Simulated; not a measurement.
C5H4F3O: results and run times by method

C5H4F3O (SMILES C=C(CC#[O+])C(F)(F)F) has 13 atoms, and is taken here with a charge of +1 and with spin multiplicity 1. A run at the CCSD(T)/def2-SVP level (146 basis functions) needed 52 s, on 4 threads of an Arm Neoverse V1. Every run below took under a minute.

Neighbour distances: C–F 1.32 to 1.38 Å, C–O 1.13 Å, C–C 1.34 to 1.53 Å, C–H 1.10 to 1.12 Å. Single points, run with an electronic-structure code. Each one ran with 4 threads of an Arm Neoverse V1.

Method   Basis                       Energy (hartree)  Correlation energy (hartree)  Wall time  Notes
MP2      def2-TZVPP (335 functions)  −566.51992        −1.73814                      11 s       9 frozen orbitals
CCSD(T)  def2-SVP (146 functions)    −565.55473        −1.45489                      52 s       9 frozen orbitals

No cost ratio is given, since the runs differ in settings.

Another geometry was used too. Neighbour distances: C–F 1.31 to 1.35 Å, C–O 1.11 Å, C–C 1.32 to 1.54 Å, C–H 1.08 to 1.11 Å. Single point, run with an electronic-structure code. Settings: def2-SVP (146 functions); no search from other starts. r²SCAN-D4 took 2.1 s on 4 threads of an Arm Neoverse V1. Result: energy −566.66069 hartree.

The CCSD(T)/def2-SVP run was launched with:
    dft run input.yaml --threads 4 --pin off --max-ram 7830MiB --events-out events.jsonl --progress --plain --runs-dir runs

Each time is the wall time of a single run on a shared host, where other jobs can slow it. The times of the program are those of a development build of December 2026. Unless noted, its times include a search for a lower state from other starts. Results belong to these settings; their convergence is not shown here.
